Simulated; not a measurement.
# GdNi2: results and run times by method

The system is a crystal of composition GdNi2. A run at the r²SCAN level (6 atoms, 4×4×4 k mesh) took 14 s, on 4 threads of an Arm Neoverse V2. Every run below took under a minute.

Cell: 6 atoms, space group Fd-3m, edges of 5.053 Å, angles of 60°, 15.21 Å³ per atom. Single points with forces, stress and populations, run with an electronic-structure code. Settings: spin-polarised.

| Method | Basis | k mesh | Gap (eV) | Pressure (GPa) | Net moment (μB) | Wall time | Hardware |
| --- | --- | --- | --- | --- | --- | --- | --- |
| PBE | PAW, 420 eV | 10×10×10 | none | 3.2 | 14.04 | 26 s | 4 threads, Intel Xeon Platinum 8259CL (Cascade Lake) |
| PBEsol | PAW, 420 eV | 14×14×14 | none | −3.6 | 14.04 | 54 s | 2 threads, Intel Xeon 6975P-C (Granite Rapids) |
| r²SCAN | PAW, 500 eV | 4×4×4 | none | 0.5 | 14.47 | 14 s | 4 threads, Arm Neoverse V2 |

No ratio to PBE is drawn for r²SCAN, since the runs differ in hardware and settings.

Starting cell: 6 atoms, space group Fd-3m, edges of 5.083 Å, angles of 60°, 15.48 Å³ per atom. Relaxation of cell and atoms, computed with an electronic-structure code. Further output: populations. Settings: plane waves to 500 eV with PAW; an 8×8×8 k mesh; spin-polarised. r²SCAN took 44 s on 8 threads of an Intel Xeon Platinum 8259CL (Cascade Lake). Result: relaxed volume 15.21 Å³/atom, no gap, net moment 14.15 μB.

The r²SCAN (single point) run was launched with `dft run input.yaml --threads 4 --pin off --max-ram 10240MiB --backend cpu --events-out ev --progress --plain --runs-dir out`.

Each time is the wall time of a single run on a host shared with other jobs, which makes it rough. The times of the program are those of a development build of December 2026. With spin, its times can include a search for a lower state. Some runs may not have reached the lowest state. The results hold for the settings shown, and need not be converged.
